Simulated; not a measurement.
How long does PBE0 take for C2H5NO?

C2H5NO (SMILES C=C(N)O) has 9 atoms, and is taken here as neutral and with spin multiplicity 3, which need not be its ground state. A run at the PBE0/def2-TZVPD level (196 basis functions) finished in 16 s, on 2 threads of an Intel Xeon at 2.5 GHz (Skylake/Cascade Lake). Every run below took under a minute.

Neighbour distances include: C–O 1.36 Å, C–N 1.38 Å, C–C 1.35 Å, O–H 0.97 Å. Single point, computed with an electronic-structure code. Settings: def2-TZVPD (196 functions); unrestricted. PBE0 took 16 s on 2 threads of an Intel Xeon at 2.5 GHz (Skylake/Cascade Lake). Result: energy −208.87253 hartree.

Another geometry was used too. Neighbour distances include: C–O 1.37 Å, C–N 1.38 Å, C–C 1.33 Å, O–H 0.96 Å. Single point, computed with an electronic-structure code. Settings: def2-SVP (81 functions); unrestricted; no search from other starts. r²SCAN-D4 took 2.9 s on 2 threads of an Intel Xeon at 2.5 GHz (Skylake/Cascade Lake). Result: energy −208.73811 hartree.

The PBE0/def2-TZVPD run was launched with:
    dft run input.yaml --threads 2 --pin off --max-ram 5220MiB --events-out events.jsonl --progress --plain --runs-dir runs

Times are wall-clock times, each measured once on a host shared with other jobs, which makes it rough. The program was a development build of December 2026, and later builds may differ in speed. Unless noted, its times include a search for a lower state from other starts. The results hold for the settings shown, and need not be converged.
